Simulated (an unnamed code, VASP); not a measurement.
# MgO at 6 levels of theory: results, times and hardware

The system is a periodic cell of composition MgO. A run at the HSE06 level (64 atoms, 1×1×1 shifted k mesh) needed 3.8 min in the unnamed code, on 7 threads of an Arm Neoverse V2.

Cell: 64 atoms, space group Fm-3m, edges of 8.429 Å, angles of 90°, 9.36 Å³ per atom. Single points with forces, populations and analysis of states, computed with the unnamed code. Settings: a 1×1×1 shifted k mesh; no spin polarisation; symmetry off.

| Method | Basis | Gap (eV) | Wall time | Hardware |
| --- | --- | --- | --- | --- |
| LDA | PAW, 420 eV | 5.65 | 10 s | 1 × NVIDIA H100 + 2 threads, AMD EPYC 7R13 (Zen 3) |
| PBE | PAW, 420 eV | 5.74 | 24 s | 1 × NVIDIA H100 + 2 threads, AMD EPYC 7R13 (Zen 3) |
| r²SCAN | PAW, 500 eV | 6.62 | 38 s | 7 threads, Arm Neoverse V2 |
| HSE06 | PAW, 420 eV | 7.52 | 3.8 min | 7 threads, Arm Neoverse V2 |
| PBE0 | PAW, 420 eV | 8.28 | 44 s | 1 × NVIDIA H100 + 2 threads, AMD EPYC 7R13 (Zen 3) |

No ratio to PBE is drawn for r²SCAN, HSE06 or PBE0, because of different hardware or settings or a GPU on a shared host. The gap is 1.78 eV wider with HSE06 than with PBE.

The cell is the same as above. Single points, run with VASP 6.6.1. Settings: plane waves to 520 eV with PAW (Mg, O); a 1×1×1 k mesh; no spin polarisation.

| Method | Gap (eV) | Pressure (GPa) | Hardware | Notes |
| --- | --- | --- | --- | --- |
| PBEsol | 4.61 | −0.4 | 1 MPI rank, Intel Xeon Platinum 8375C (Ice Lake) |  |
| r²SCAN | 5.58 | −2.2 | 1 MPI rank, Intel Xeon Platinum 8375C (Ice Lake) |  |
| HSE06 | 6.46 | −1.9 | 1 MPI rank, AMD EPYC 7R13 (Zen 3) | PRECFOCK = Fast |

From PBEsol to HSE06 the gap goes from 4.61 to 6.46 eV. r²SCAN and HSE06 include a first step with PBE.

Each step of the HSE06 (VASP) run was launched with `mpirun -np 1 vasp_gam > vasp.out`.

Times are wall-clock times, each measured once on a host shared with other jobs, which makes it rough. Other jobs may have used the GPU too. The times of the unnamed code are those of a development build of December 2026. Gaps are read on the k mesh, which can miss the band edges. The 1×1×1 mesh is coarse, and a denser one would cost more. Results belong to these settings; their convergence is not shown here.
